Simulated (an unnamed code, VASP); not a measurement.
# How long does HSE06 take for CdTlBr3?

The system is a crystal of composition CdTlBr3. A run at the HSE06 level (5 atoms, 4×4×4 k mesh) finished in 37 min in VASP, with 4 MPI ranks on an AMD EPYC 7R13 (Zen 3).

Cell: 5 atoms, space group Pm-3m, edges of 5.461 Å, angles of 90°, 32.58 Å³ per atom. Single points, computed with VASP 6.6.1. Settings: no spin polarisation.

| Method | Basis | k mesh | Gap (eV) | Pressure (GPa) | Wall time | Hardware | Notes |
| --- | --- | --- | --- | --- | --- | --- | --- |
| PBE | PAW (Br, Cd, Tl_d), 520 eV | 6×6×6 | 0.85 | 1.3 | 44 s | 1 MPI rank, Intel Xeon 6975P-C (Granite Rapids) | also fields on a grid |
| r²SCAN | PAW (Br, Cd, Tl_d), 550 eV | 6×6×6 | 1.50 | 0.1 | 4.1 min | 1 MPI rank, Intel Xeon |  |
| HSE06 | PAW (Br, Cd, Tl_d), 400 eV | 4×4×4 | 1.97 | 0.5 | 37 min | 4 MPI ranks, AMD EPYC 7R13 (Zen 3) |  |

No ratio to PBE is drawn for r²SCAN or HSE06, since the runs differ in hardware and settings. The times of r²SCAN and HSE06 include a first step with PBE, which took 79 s and 36 s. A busy host probably lengthened the run of HSE06.

Starting cell: 5 atoms, space group Pm-3m, edges of 5.396 Å, angles of 90°, 31.42 Å³ per atom. Relaxation of cell and atoms, run with the unnamed code. Settings: plane waves to 500 eV with PAW; a 4×4×4 k mesh; no spin polarisation; r²SCAN+rVV10. Result: relaxed volume 31.78 Å³/atom, gap 1.53 eV.

Each step of the HSE06 run was launched with `mpirun -np 4 vasp_std > vasp.out`.

Times are wall-clock times, each measured once on a host shared with other jobs, which makes it rough. Gaps are read on the k mesh, which can miss the band edges. The results hold for the settings shown, and need not be converged.
